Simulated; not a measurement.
# C3H6AlNS: results and run times by method

C3H6AlNS (SMILES [CH3][Al]([SH])[CH2]C#N) has 12 atoms, and is taken here as neutral and with spin multiplicity 1. A run at the CCSD(T)/def2-SVP level (122 basis functions) finished in 7.2 s, on 2 threads of an Intel Xeon 6975P-C (Granite Rapids).

Neighbour distances include: Al–S 2.19 Å, Al–C 1.95 to 2.01 Å, C–N 1.18 Å, C–C 1.44 Å. Single points, run with an electronic-structure code. Each run used 2 threads of an Intel Xeon 6975P-C (Granite Rapids).

| Method | Basis | Energy (hartree) | Correlation energy (hartree) | Wall time | Notes |
| --- | --- | --- | --- | --- | --- |
| MP2 | def2-TZVPP (292 functions) | −812.07817 | −0.94157 | 6.3 s | 14 frozen orbitals |
| CCSD(T) | def2-SVP (122 functions) | −811.55879 | −0.83895 | 7.2 s | 14 frozen orbitals |

No ratio is drawn from the two times, since the runs differ in settings.

Another geometry was used too. Neighbour distances include: Al–S 2.20 Å, Al–C 1.98 to 2.04 Å, C–N 1.15 Å, C–C 1.43 Å. Single point, run with an electronic-structure code. Settings: def2-SVP (122 functions); no search from other starts. r²SCAN-D4 took 1.2 s on 2 threads of an Intel Xeon 6975P-C (Granite Rapids). Result: energy −812.86364 hartree, HOMO–LUMO gap 5.07 eV.

The CCSD(T)/def2-SVP run was launched with `dft run input.yaml --threads 2 --pin off --max-ram 5220MiB --events-out events.jsonl --progress --plain --runs-dir runs`.

Each time is the wall time of a single run on a shared host, where other jobs can slow it. The program was a development build of December 2026, and later builds may differ in speed. Unless noted, its times include a search for a lower state from other starts. The results hold for the settings shown, and need not be converged.
